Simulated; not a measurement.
# C2H7BrSSi: results and run times by method

C2H7BrSSi (SMILES C[Si](C)(S)Br) has 12 atoms, and is taken here as neutral and with spin multiplicity 1. A run at the CCSD(T)/def2-SVP level (131 basis functions) needed 30 s, on 2 threads of an AMD EPYC 7R43 (Zen 3). Every run below took under a minute.

Neighbour distances include: Si–Br 2.27 Å, Si–S 2.16 Å, Si–C 1.87 to 1.88 Å, S–H 1.35 Å. Single points, run with an electronic-structure code. Hardware for each run: 2 threads of an AMD EPYC 7R43 (Zen 3).
- MP2 (def2-TZVPP, 292 functions; 21 frozen orbitals): 16 s; energy −3339.79252 hartree, correlation energy −0.93164 hartree
- CCSD(T) (def2-SVP, 131 functions; 21 frozen orbitals): 30 s; energy −3339.04097 hartree, correlation energy −0.82729 hartree

No cost ratio is given, since the runs differ in settings.

Another geometry was used too. Neighbour distances include: Si–Br 2.25 Å, Si–S 2.17 Å, Si–C 1.89 to 1.90 Å, S–H 1.33 Å. Single point, computed with an electronic-structure code. Settings: def2-SVP (131 functions); no search from other starts. r²SCAN-D4 took 3.6 s on 2 threads of an AMD EPYC 7R43 (Zen 3). Result: energy −3341.68136 hartree, HOMO–LUMO gap 6.11 eV.

The CCSD(T)/def2-SVP run was launched with `dft run input.yaml --threads 2 --pin off --max-ram 5220MiB --events-out events.jsonl --progress --plain --runs-dir runs`.

Times are wall-clock times, each measured once on a shared host, where other jobs can slow it. The times of the program are those of a development build of December 2026. Unless noted, its times include a search for a lower state from other starts. The results hold for the settings shown, and need not be converged.
